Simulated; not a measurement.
# Timings for C3H2F4O: r²SCAN and PBE0

C3H2F4O (SMILES FC1OC1C(F)(F)F) has 10 atoms, and is taken here as neutral and with spin multiplicity 3, which need not be its ground state. A run at the PBE0/def2-SVPD level (191 basis functions) finished in 79 s, on 2 threads of an Intel Xeon at 2.5 GHz (Skylake/Cascade Lake). Every run below took under five minutes.

Neighbour distances: C–F 1.33 to 1.34 Å, C–O 1.37 to 1.42 Å, C–C 1.46 to 1.51 Å, C–H 1.10 Å. Single point, computed with an electronic-structure code. Settings: def2-SVPD (191 functions); unrestricted. PBE0 took 79 s on 2 threads of an Intel Xeon at 2.5 GHz (Skylake/Cascade Lake). Result: energy −588.79470 hartree.

Another geometry was used too. Neighbour distances: C–F 1.33 to 1.34 Å, C–O 1.36 to 1.40 Å, C–C 1.47 to 1.52 Å, C–H 1.09 Å. Single point, run with an electronic-structure code. Settings: def2-SVP (122 functions); unrestricted; no search from other starts. r²SCAN-D4 took 15 s on 2 threads of an Intel Xeon at 2.5 GHz (Skylake/Cascade Lake). Result: energy −589.07422 hartree.

The PBE0/def2-SVPD run was launched with `dft run input.yaml --threads 2 --pin off --max-ram 5220MiB --events-out events.jsonl --progress --plain --runs-dir runs`.

Each time is the wall time of a single run on a host shared with other jobs, which makes it rough. The program was a development build of December 2026, and later builds may differ in speed. Unless noted, its times include a search for a lower state from other starts. The results hold for the settings shown, and need not be converged.
